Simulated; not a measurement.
# HfSi3O8 at 3 levels of theory: results, times and hardware

The system is a crystal of composition HfSi3O8. A run at the r²SCAN level (12 atoms, 4×4×4 k mesh) took 2.5 min, on 1 thread of an Intel Xeon 6975P-C (Granite Rapids). Every run below took under five minutes.

Cell: 12 atoms, space group C2, edges of 5.374, 5.374 and 7.592 Å, angles of 90°, 90° and 91°, 18.27 Å³ per atom. Single points with forces, stress, bands on a path, DOS and populations, run with an electronic-structure code. Settings: a 4×4×4 k mesh; no spin polarisation. Hardware for each run: 1 thread of an Intel Xeon 6975P-C (Granite Rapids).
- PBE (plane waves to 420 eV with PAW): 95 s; gap 5.11 eV, pressure 0.0 GPa, largest force 0.001 eV/Å
- PBEsol (plane waves to 420 eV with PAW; also fields on a grid): 97 s; gap 5.13 eV, pressure −2.1 GPa, largest force 0.238 eV/Å
- r²SCAN (plane waves to 500 eV with PAW; also fields on a grid): 2.5 min; gap 5.68 eV, pressure −3.4 GPa, largest force 0.313 eV/Å

No ratio to PBE is drawn for r²SCAN, since the runs differ in settings.

The r²SCAN run was launched with `dft run input.yaml --threads 1 --pin off --max-ram 2560MiB --backend cpu --events-out ev --progress --plain --runs-dir out`.

Each time is the wall time of a single run on a shared host, where other jobs can slow it. The program was a development build of December 2026, and later builds may differ in speed. Gaps are read on the k mesh, which can miss the band edges. The results hold for the settings shown, and need not be converged.
